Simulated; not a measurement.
# Cd16S15: results and run times by method

The system is a supercell of composition Cd16S15 with a charge of +1 per cell. A run at the HSE06 level (31 atoms, 1×1×1 shifted k mesh) finished in 50 s, on one NVIDIA H100 GPU and 4 threads of an AMD EPYC 7R13 (Zen 3). Every run below took under five minutes.

Cell: 31 atoms, edges of 8.247, 8.247 and 13.421 Å, angles of 90°, 90° and 120°, 25.50 Å³ per atom. Single points with forces, populations and analysis of states, computed with an electronic-structure code. Settings: a 1×1×1 shifted k mesh; spin-polarised; symmetry off.
- r²SCAN (plane waves to 500 eV with PAW): 85 s on 4 threads of an AMD EPYC 7R13 (Zen 3); gap 0.89 eV, largest force 0.219 eV/Å, net moment 1.00 μB
- HSE06 (plane waves to 420 eV with PAW): 50 s on one NVIDIA H100 GPU and 4 threads of an AMD EPYC 7R13 (Zen 3); largest force 0.156 eV/Å

No cost ratio is given, since the runs differ in hardware and settings. At one k point in this cell, the results of HSE06 may be off.

The HSE06 run was launched with `dft run in.yaml --threads 4 --pin off --max-ram 61750MiB --runs-dir r --events-out ev --progress --plain --backend cuda --devices 0, --max-vram 37GiB`.

Times are wall-clock times, each measured once on a shared host, where other jobs can slow it. Other jobs may have used the GPU too. The program was a development build of December 2026, and later builds may differ in speed. With spin, its times can include a search for a lower state. Gaps lie between the cell's highest filled and lowest empty level on the k mesh. The 1×1×1 mesh is coarse, and a denser one would cost more. The results hold for the settings shown, and need not be converged.
